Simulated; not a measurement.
# How long does CCSD(T) take for CH5MgSi?

CH5MgSi (SMILES [MgH2-][CH2][SiH]) has 8 atoms, and is taken here with a charge of −1 and with spin multiplicity 1. A run at the CCSD(T)/def2-SVPD level (105 basis functions) finished in 6.6 s, on 2 threads of an Arm Neoverse V1. Every run below took under ten seconds.

Neighbour distances include: Si–C 1.81 Å, Mg–C 2.39 Å, Si–H 1.56 Å, Mg–H 1.77 to 1.78 Å. Single points, computed with an electronic-structure code. Each one ran with 2 threads of an Arm Neoverse V1.
- MP2 (def2-TZVPPD, 205 functions; 7 frozen orbitals): 3.3 s; energy −529.81460 hartree, correlation energy −0.52837 hartree
- CCSD(T) (def2-SVPD, 105 functions; 7 frozen orbitals): 6.6 s; energy −529.45433 hartree, correlation energy −0.38370 hartree

No ratio is drawn from the two times, since the runs differ in settings.

The CCSD(T)/def2-SVPD run was launched with `dft run input.yaml --threads 2 --pin off --max-ram 4350MiB --events-out events.jsonl --progress --plain --runs-dir runs`.

Each time is the wall time of a single run on a shared host, where other jobs can slow it. The times of the program are those of a development build of December 2026. Unless noted, its times include a search for a lower state from other starts. The results hold for the settings shown, and need not be converged.
